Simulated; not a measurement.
# The cost of calculations on GePH3

GePH3 has 5 atoms, and is taken here as neutral and with spin multiplicity 5, which need not be its ground state. A run at the CCSDT(Q)/cc-pVDZ level (60 basis functions) needed 2.4 min, on 1 thread of an AMD EPYC. Every run below took under five minutes.

Neighbour distances: Ge–P 2.30 Å, Ge–H 1.55 Å, P–H 1.42 Å. Single points, computed with an electronic-structure code. Each run used 1 thread of an AMD EPYC.

| Method | Basis | Energy (hartree) | Correlation energy (hartree) | Dipole (D) | Wall time | Notes |
| --- | --- | --- | --- | --- | --- | --- |
| PBE | cc-pVDZ (60 functions) | −2419.34708 | – | – | 12 s | unrestricted |
| B97M-V | cc-pVDZ (60 functions) | −2419.33459 | – | – | 50 s | unrestricted |
| r²SCAN | cc-pVDZ (60 functions) | −2419.79003 | – | 2.81 | 30 s | unrestricted; also forces |
| HF | cc-pVDZ (60 functions) | −2417.55423 | – | – | 12 s | unrestricted |
| B3LYP | cc-pVDZ (60 functions) | −2419.88513 | – | – | 15 s | unrestricted |
| PBE0 | cc-pVDZ (60 functions) | −2419.43269 | – | 2.76 | 11 s | unrestricted; also forces |
| ωB97M-V | cc-pVDZ (60 functions) | −2419.66483 | – | 2.71 | 35 s | unrestricted; also forces |
| PBE-QIDH | cc-pVDZ (60 functions) | −2418.94040 | – | – | 12 s | 19 frozen orbitals; unrestricted |
| MP2 | def2-mTZVP (67 functions) | −2417.72568 | −0.14021 | – | 14 s | 19 frozen orbitals; unrestricted; density fitting; also forces |
| RPA@PBE | cc-pVDZ (60 functions) | −2417.87892 | −0.36472 | – | 25 s | 19 frozen orbitals; unrestricted |
| SC-NEVPT2(6,7) | STO-3G (30 functions) | −2390.08753 | – | – | 5.5 s | frozen core; restricted open-shell; also forces |
| CCSD | cc-pVDZ (60 functions) | −2417.75613 | −0.20891 | – | 17 s | 19 frozen orbitals; restricted open-shell; also forces |
| CCSDT(Q) | cc-pVDZ (60 functions) | −2417.77087 | −0.21904 | – | 2.4 min | 19 frozen orbitals; unrestricted |

No ratio to PBE/cc-pVDZ is drawn for the higher levels, because of different settings or searches for a lower state. Some correlated runs don't start from the lowest Hartree–Fock determinant. The T1 diagnostic reaches 0.062, so coupled cluster is less dependable here than usual.

The CCSDT(Q)/cc-pVDZ run was launched with `dft run in.yaml --threads 1 --pin off --events-out ev --progress --plain --max-ram 2393MiB`.

Each time is the wall time of a single run on a shared host, where other jobs can slow it. The program was a development build of December 2026, and later builds may differ in speed. Unless noted, its times include a search for a lower state from other starts. Results belong to these settings; their convergence is not shown here.
